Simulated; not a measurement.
# Zn10H30Se10: results and run times by method

Zn10H30Se10 has 50 atoms, and is taken here with a charge of +1 and with spin multiplicity 2. A run at the PBE0-D4/def2-TZVP level (1140 basis functions) took 36 s, on one NVIDIA H100 GPU and 11 threads of an AMD EPYC 7R13 (Zen 3).

Neighbour distances: Zn–Se 2.44 to 2.90 Å, Zn–Zn 2.97 to 3.02 Å, Se–H 1.48 to 1.53 Å, Zn–H 1.56 to 1.79 Å. Single points, computed with an electronic-structure code. Settings: def2-TZVP (1140 functions); unrestricted; no search from other starts; density fitting. Hardware for each run: one NVIDIA H100 GPU and 11 threads of an AMD EPYC 7R13 (Zen 3).

| Method | Energy (hartree) | Wall time | Notes |
| --- | --- | --- | --- |
| PBE-D4 | −41821.11325 | 15 s | started from an earlier run |
| PBE0-D4 | −41822.06388 | 36 s |  |
| r²SCAN0-D4 | −41826.66987 | 40 s | started from an earlier run |

No ratio to PBE-D4 is drawn for PBE0-D4 or r²SCAN0-D4, because of different settings or a start from an earlier run.

The PBE0-D4 run was launched with `dft run in.yaml --threads 11 --pin off --events-out ev --progress --plain --max-ram 110592MiB --backend cuda --devices 0, --max-vram 75GiB`.

Each time is the wall time of a single run on a host shared with other jobs, which makes it rough. The program was a development build of December 2026, and later builds may differ in speed. The results hold for the settings shown, and need not be converged.
